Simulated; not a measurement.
How long does r²SCAN take for Sn2GeTe4?

The system is a crystal of composition Sn2GeTe4. A run at the r²SCAN level (7 atoms, 12×12×12 k mesh) took 7.3 min, on 1 thread of an Intel Xeon at 2.7 GHz. Every run below took under ten minutes.

Starting cell: 7 atoms, space group R3m, edges of 14.242 Å, angles of 17.2°, 31.53 Å³ per atom. Relaxation of cell and atoms, computed with an electronic-structure code. Settings: plane waves to 420 eV with PAW; a 12×12×12 k mesh; no spin polarisation. PBE took 6.1 min on 4 threads of an Intel Xeon at 2.7 GHz. Result: relaxed volume 31.46 Å³/atom, no gap.

Another cell: 7 atoms, space group R3m, edges of 14.236 Å, angles of 17.2°, 31.46 Å³ per atom. Single point with forces and stress, run with an electronic-structure code. Settings: plane waves to 500 eV with PAW; a 12×12×12 k mesh; no spin polarisation. r²SCAN took 7.3 min on 1 thread of an Intel Xeon at 2.7 GHz. Result: no gap, pressure −1.0 GPa, largest force 0.275 eV/Å.

The r²SCAN run was launched with:
    dft run input.yaml --threads 1 --pin off --max-ram 2560MiB --backend cpu --events-out ev --progress --plain --runs-dir out

Times are wall-clock times, each measured once on a host shared with other jobs, which makes it rough. The times of the program are those of a development build of December 2026. Results belong to these settings; their convergence is not shown here.
